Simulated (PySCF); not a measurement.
# Timings for C3H11F2NO2Si2: PBE and PBE0

C3H11F2NO2Si2 (SMILES CO[SiH](F)N[Si](C)(F)OC) has 21 atoms, and is taken here as neutral and with spin multiplicity 1. An NMR calculation at the PBE0/6-31G* level (170 basis functions) took 32 s in PySCF, on 1 thread of an Arm Neoverse V1. Every run below took under a minute.

Neighbour distances include: Si–F 1.61 to 1.63 Å, Si–O 1.61 to 1.62 Å, Si–N 1.71 to 1.72 Å, Si–C 1.89 Å. NMR calculations, run with PySCF 2.14.0 (with in-house routines). Settings: density fitting. Each one ran with 1 thread of an Arm Neoverse V1.

| Method | Basis | Mean C shielding (ppm) | Mean H shielding (ppm) | HOMO–LUMO gap (eV) | Wall time |
| --- | --- | --- | --- | --- | --- |
| PBE | def2-SVP (203 functions) | 160.7 | 29.02 | 6.77 | 50 s |
| PBE0 | 6-31G* (170 functions) | 164.2 | 29.70 | 9.27 | 32 s |

No ratio is drawn from the two times, since the runs differ in settings.

Times are wall-clock times, each measured once on a host shared with other jobs, which makes it rough. The results hold for the settings shown, and need not be converged.
